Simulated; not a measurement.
# How long does CCSD(T) take for SiH2S?

SiH2S has 4 atoms, and is taken here as neutral and with spin multiplicity 3, which need not be its ground state. A run at the CCSD(T)/def2-QZVPP level (200 basis functions) took 2.5 min, on 4 threads of an Arm Neoverse V1.

Neighbour distances: Si–S 1.94 Å, Si–H 1.49 Å. Single points, run with an electronic-structure code. Settings: unrestricted.

| Method | Basis | Energy (hartree) | Correlation energy (hartree) | Wall time | Hardware | Notes |
| --- | --- | --- | --- | --- | --- | --- |
| PBE | cc-pVDZ (46 functions) | −688.45439 | – | 1.8 s | 1 thread, AMD EPYC 7R13 (Zen 3) |  |
| r²SCAN | cc-pVDZ (46 functions) | −688.72696 | – | 4.1 s | 1 thread, AMD EPYC 7R13 (Zen 3) |  |
| HF | cc-pVDZ (46 functions) | −687.54433 | – | 0.89 s | 1 thread, AMD EPYC 7R13 (Zen 3) |  |
| B3LYP | cc-pVDZ (46 functions) | −688.81489 | – | 1.4 s | 1 thread, AMD EPYC 7R13 (Zen 3) |  |
| PBE0 | cc-pVDZ (46 functions) | −688.51741 | – | 1.6 s | 1 thread, AMD EPYC 7R13 (Zen 3) |  |
| ωB97M-V | cc-pVDZ (46 functions) | −688.72449 | – | 6.0 s | 1 thread, AMD EPYC 7R13 (Zen 3) |  |
| B2PLYP | cc-pVDZ (46 functions) | −688.50575 | – | 1.3 s | 1 thread, AMD EPYC 7R13 (Zen 3) | 10 frozen orbitals |
| RPA@PBE | cc-pVDZ (46 functions) | −687.89949 | −0.38305 | 3.1 s | 1 thread, AMD EPYC 7R13 (Zen 3) | 10 frozen orbitals |
| CCSD(T) | cc-pVDZ (46 functions) | −687.78089 | −0.23657 | 3.6 s | 1 thread, AMD EPYC 7R13 (Zen 3) | 10 frozen orbitals |
| CCSD(T) | def2-TZVPP (112 functions) | −687.87515 | −0.30678 | 9.5 s | 1 × NVIDIA H100 + 2 threads, AMD EPYC 7R13 (Zen 3) | 10 frozen orbitals |
| CCSD(T) | def2-QZVPP (200 functions) | −687.91689 | −0.32811 | 2.5 min | 4 threads, Arm Neoverse V1 | 10 frozen orbitals |
| CCSDT(Q) | cc-pVDZ (46 functions) | −687.78246 | −0.23813 | 17 s | 1 thread, AMD EPYC 7R13 (Zen 3) | 10 frozen orbitals |

No ratio to PBE/cc-pVDZ is drawn for the higher levels, because of different hardware or settings or searches for a lower state. CCSDT(Q)/cc-pVDZ lies 1.57 millihartree below CCSD(T)/cc-pVDZ.

The CCSD(T)/def2-QZVPP run was launched with `dft run in.yaml --threads 4 --pin off --events-out ev --progress --plain --max-ram 9574MiB`.

Times are wall-clock times, each measured once on a shared host, where other jobs can slow it. Other jobs may have used the GPU too. The times of the program are those of a development build of December 2026. Unless noted, its times include a search for a lower state from other starts. The results hold for the settings shown, and need not be converged.
